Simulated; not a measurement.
# What PBE and r²SCAN cost for CdS2

The system is a crystal of composition CdS2. A relaxation of cell and atoms at the r²SCAN level (12 atoms, 4×4×4 k mesh) finished in 2.1 min, on 1 thread of an Arm Neoverse V1.

Starting cell: 12 atoms, space group Pa-3, edges of 6.353 Å, angles of 90°, 21.37 Å³ per atom. Relaxations of cell and atoms, run with an electronic-structure code. Further output: fields on a grid. Settings: a 4×4×4 k mesh; no spin polarisation.

| Method | Basis | Relaxed volume (Å³/atom) | Gap (eV) | Wall time | Hardware |
| --- | --- | --- | --- | --- | --- |
| LDA | PAW, 420 eV | 19.96 | 1.06 | 19 s | 4 threads, Arm Neoverse V2 |
| PBE | PAW, 420 eV | 21.87 | 1.21 | 2.1 min | 1 thread, Intel Xeon at 2.7 GHz |
| r²SCAN | PAW, 500 eV | 21.30 | 1.63 | 2.1 min | 1 thread, Arm Neoverse V1 |

No ratio to PBE is drawn for r²SCAN, since the runs differ in hardware and settings.

The r²SCAN run was launched with `dft run input.yaml --threads 1 --pin off --max-ram 2560MiB --backend cpu --events-out ev --progress --plain --runs-dir out`.

Times are wall-clock times, each measured once on a shared host, where other jobs can slow it. The times of the program are those of a development build of December 2026. Gaps are read on the k mesh, which can miss the band edges. Results belong to these settings; their convergence is not shown here.
